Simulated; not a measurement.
# Timings for MoO: PBE, CCSDT(Q) and more

MoO has 2 atoms, and is taken here as neutral and with spin multiplicity 7, which need not be its ground state. A run at the CCSDT(Q)/def2-TZVPP level (87 basis functions) needed 37 s, on one NVIDIA H100 GPU and 2 threads of an AMD EPYC 7R13 (Zen 3). Every run below took under a minute.

Neighbour distances: Mo–O 1.99 Å. Single points, computed with an electronic-structure code. Settings: unrestricted; core potential.

| Method | Basis | Energy (hartree) | Correlation energy (hartree) | Wall time | Hardware | Notes |
| --- | --- | --- | --- | --- | --- | --- |
| BLYP | def2-QZVPP (138 functions) | −143.27931 | – | 4.8 s | 1 × NVIDIA H100 + 2 threads, AMD EPYC 7R13 (Zen 3) |  |
| PBE | def2-QZVPP (138 functions) | −143.25826 | – | 2.7 s | 1 × NVIDIA H100 + 2 threads, AMD EPYC 7R13 (Zen 3) |  |
| B97M-V | def2-QZVPP (138 functions) | −143.30261 | – | 4.1 s | 1 × NVIDIA H100 + 2 threads, AMD EPYC 7R13 (Zen 3) |  |
| r²SCAN | def2-QZVPP (138 functions) | −143.32639 | – | 3.4 s | 1 × NVIDIA H100 + 2 threads, AMD EPYC 7R13 (Zen 3) |  |
| HF | def2-QZVPP (138 functions) | −142.41765 | – | 10 s | 1 thread, AMD EPYC 7R13 (Zen 3) |  |
| B3LYP | def2-QZVPP (138 functions) | −143.33552 | – | 1.9 s | 1 × NVIDIA H100 + 2 threads, AMD EPYC 7R13 (Zen 3) |  |
| PBE0 | def2-QZVPP (138 functions) | −143.23050 | – | 1.7 s | 1 × NVIDIA H100 + 2 threads, AMD EPYC 7R13 (Zen 3) |  |
| ωB97M-V | def2-QZVPP (138 functions) | −143.20160 | – | 2.8 s | 1 × NVIDIA H100 + 2 threads, AMD EPYC 7R13 (Zen 3) |  |
| B2PLYP | def2-QZVPP (138 functions) | −143.09281 | – | 1.8 s | 1 × NVIDIA H100 + 2 threads, AMD EPYC 7R13 (Zen 3) | 5 frozen orbitals |
| RPA@PBE | def2-TZVPP (87 functions) | −142.89458 | −0.51835 | 12 s | 1 thread, AMD EPYC 7R13 (Zen 3) | 5 frozen orbitals |
| CCSD(T) | def2-QZVPP (138 functions) | −142.75174 | −0.33409 | 7.5 s | 1 × NVIDIA H100 + 2 threads, AMD EPYC 7R13 (Zen 3) | 5 frozen orbitals |
| CCSDT(Q) | def2-TZVPP (87 functions) | −142.72535 | −0.31301 | 37 s | 1 × NVIDIA H100 + 2 threads, AMD EPYC 7R13 (Zen 3) | 5 frozen orbitals |

No ratio to PBE/def2-QZVPP is drawn for the higher levels, because of different hardware or settings or searches for a lower state.

The CCSDT(Q)/def2-TZVPP run was launched with `dft run in.yaml --threads 2 --pin off --events-out ev --progress --plain --max-ram 23808MiB --backend cuda --devices 0, --max-vram 18GiB`.

Times are wall-clock times, each measured once on a shared host, where other jobs can slow it. Other jobs may have used the GPU too. The times of the program are those of a development build of December 2026. Unless noted, its times include a search for a lower state from other starts. Results belong to these settings; their convergence is not shown here.
